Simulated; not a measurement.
How long does r²SCAN take for VMn2Ga?

The system is a crystal of composition VMn2Ga. A relaxation of cell and atoms at the r²SCAN level (4 atoms, 14×14×14 k mesh) needed 10 min, on 1 thread of an Arm Neoverse V1.

Starting cell: 4 atoms, space group Fm-3m, edges of 4.113 Å, angles of 60°, 12.30 Å³ per atom. Relaxations of cell and atoms, run with an electronic-structure code. Further output: populations. Settings: a 14×14×14 k mesh; spin-polarised.

Method  Basis        Relaxed volume (Å³/atom)  Gap (eV)  Net moment (μB)  Wall time  Hardware
PBE     PAW, 420 eV  12.29                     none      1.97             77 s       1 thread, Arm Neoverse V2
r²SCAN  PAW, 500 eV  13.85                     none      4.44             10 min     1 thread, Arm Neoverse V1

No ratio is drawn from the two times, since the runs differ in hardware and settings.

The r²SCAN run was launched with:
    dft run input.yaml --threads 1 --pin off --max-ram 2560MiB --backend cpu --events-out ev --progress --plain --runs-dir out

Times are wall-clock times, each measured once on a shared host, where other jobs can slow it. The program was a development build of December 2026, and later builds may differ in speed. With spin, its times can include a search for a lower state. Some runs may not have reached the lowest state. The results hold for the settings shown, and need not be converged.
